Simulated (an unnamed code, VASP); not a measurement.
# SrCl at 2 levels of theory: results, times and hardware

The system is a crystal of composition SrCl. A relaxation of cell and atoms at the r²SCAN level (2 atoms, 12×12×12 k mesh) finished in 13 min in VASP, with 1 MPI rank on a virtual AMD Turin.

Starting cell: 2 atoms, space group Fm-3m, edges of 4.249 Å, angles of 60°, 27.12 Å³ per atom. Relaxation of cell and atoms, computed with VASP 6.6.1. Settings: plane waves to 600 eV with PAW (Cl, Sr_sv); a 12×12×12 k mesh; no spin polarisation. r²SCAN took 13 min with 1 MPI rank on a virtual AMD Turin. Result: relaxed volume 27.93 Å³/atom, no gap.

The time of r²SCAN includes a first step with PBE, which took 33 s. A busy host probably lengthened the run of r²SCAN.

Starting cell: 2 atoms, space group Fm-3m, edges of 4.196 Å, angles of 60°, 26.12 Å³ per atom. Relaxation of cell and atoms, computed with the unnamed code. Settings: plane waves to 420 eV with PAW; a 12×12×12 k mesh; no spin polarisation; PBEsol. Result: relaxed volume 26.43 Å³/atom, no gap.

Each step of the r²SCAN run was launched with `mpirun -np 1 vasp_std > vasp.out`.

Each time is the wall time of a single run on a host shared with other jobs, which makes it rough. The unnamed code was a development build of December 2026. The results hold for the settings shown, and need not be converged.
